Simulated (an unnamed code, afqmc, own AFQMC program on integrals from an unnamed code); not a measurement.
# What PBE cost for AlBH

AlBH has 3 atoms, and is taken here as neutral and with spin multiplicity 2.

Neighbour distances: Al–B 2.08 Å, Al–H 1.60 Å. The geometry need not be a minimum. Single points, run with the unnamed code.

| Method | Basis | Energy (hartree) | Correlation energy (hartree) | Wall time | Hardware | Notes |
| --- | --- | --- | --- | --- | --- | --- |
| PBE | cc-pVTZ (78 functions) | −267.51045 | – | 14 s | 1 thread, Arm Neoverse V1 | unrestricted |
| r²SCAN | cc-pVTZ (78 functions) | −267.64944 | – | 28 s | 1 thread, Arm Neoverse V1 | unrestricted |
| HF | cc-pVTZ (78 functions) | −267.03686 | – | 3.2 s | 1 thread, Arm Neoverse V1 | unrestricted |
| B3LYP | cc-pVTZ (78 functions) | −267.71604 | – | 9.5 s | 1 thread, Arm Neoverse V1 | unrestricted |
| PBE0 | cc-pVTZ (78 functions) | −267.53699 | – | 12 s | 1 thread, Arm Neoverse V1 | unrestricted |
| ωB97M-V | cc-pVTZ (78 functions) | −267.65022 | – | 19 s | 1 thread, Arm Neoverse V1 | unrestricted |
| B2PLYP | cc-pVTZ (78 functions) | −267.54072 | – | 21 s | 1 thread, Arm Neoverse V1 | 6 frozen orbitals; unrestricted |
| MP2 | 6-31G (24 functions) | −267.01956 | −0.07273 | 0.66 s | 1 thread, Arm Neoverse V1 | 6 frozen orbitals; restricted open-shell; also forces |
| RPA@PBE | cc-pVTZ (78 functions) | −267.29093 | −0.29237 | 21 s | 1 thread, Arm Neoverse V1 | 6 frozen orbitals; unrestricted |
| FIC-NEVPT4(SD)(5,6) | 6-31G* (36 functions) | −267.11666 | – | 3.6 s | 1 thread, AMD EPYC 7B13 (Zen 3) | frozen core; restricted open-shell |
| CCSD(T) | cc-pVTZ (78 functions) | −267.18124 | −0.14437 | 44 s | 1 thread, Arm Neoverse V1 | 6 frozen orbitals; unrestricted |
| CCSD(T) | def2-TZVPP (87 functions) | −267.17771 | −0.14378 | 52 s | 1 × NVIDIA H100 + 1 thread, AMD EPYC 7R13 (Zen 3) | 6 frozen orbitals; unrestricted |
| CCSD(T) | def2-QZVPP (157 functions) | −267.19168 | −0.15002 | 3.1 min | 4 threads, Intel Xeon Platinum 8259CL (Cascade Lake) | 6 frozen orbitals; unrestricted |
| CCSDT | STO-3G (15 functions) | −263.78630 | −0.10931 | 1.9 s | 1 thread, AMD EPYC 7B13 (Zen 3) | 6 frozen orbitals; restricted open-shell; also forces |
| full CI | 6-31G (24 functions) | −267.06513 | – | 39 s | 1 thread, Arm Neoverse V1 | 6 frozen orbitals; restricted open-shell |

No ratio to PBE/cc-pVTZ is drawn for the higher levels, because of different hardware or settings or searches for a lower state. ⟨S²⟩ of the unrestricted determinant reaches 1.68, against 0.75 for a pure spin state. The T1 diagnostic reaches 0.076, so coupled cluster is less dependable here than usual.

The geometry is the same as above. Single points, run with afqmc (an in-house AFQMC program). Settings: unrestricted; 7 correlated electrons; integrals made beforehand.

| Method | Basis | Energy (hartree) | Hardware | Notes |
| --- | --- | --- | --- | --- |
| AFQMC/HF | cc-pVDZ (37 functions) | −267.15161 | 1 thread, Intel Xeon 6975P-C (Granite Rapids) | phaseless, with the HF trial state; statistical error 1.31 millihartree |
| AFQMC/HF | cc-pVQZ (144 functions) | −267.19054 | 1 × NVIDIA H100 + 2 threads, AMD EPYC 7R13 (Zen 3) | phaseless, with the HF trial state; statistical error 0.78 millihartree |

Neighbour distances: Al–B 2.08 Å, Al–H 1.60 Å. The geometry need not be a minimum. Single points, computed with the unnamed code. Settings: 6-31G (24 functions).

| Method | Energy (hartree) | Correlation energy (hartree) | Wall time | Hardware | Notes |
| --- | --- | --- | --- | --- | --- |
| PBE | −267.46037 | – | 5.5 s | 1 thread, Arm Neoverse V2 | unrestricted |
| CCSDTQ | −267.04579 | −0.10790 | 8.5 s | 1 × NVIDIA H100 + 1 thread, AMD EPYC 7R13 (Zen 3) | 6 frozen orbitals; restricted open-shell |

No ratio is drawn from the two times, since the runs differ in hardware and settings. ⟨S²⟩ of the unrestricted determinant reaches 1.53, against 0.75 for a pure spin state.

The AFQMC/HF/cc-pVQZ run was launched with `afqmc ham --method phaseless --trial hf --walkers 200 --populations 10 --least-time 40 --time-step 0.005 --steps-per-block 20 --equilibration-blocks 112 --max-blocks 4000 --target-error 0.0008 --factor-cut 1e-05 --start spin_pure --seed 3041 --taylor-order 6`.

Each time is the wall time of a single run on a host shared with other jobs, which makes it rough. Other jobs may have used the GPU too. The times of the unnamed code are those of a development build of December 2026. Unless noted, its times include a search for a lower state from other starts. Results belong to these settings; their convergence is not shown here.
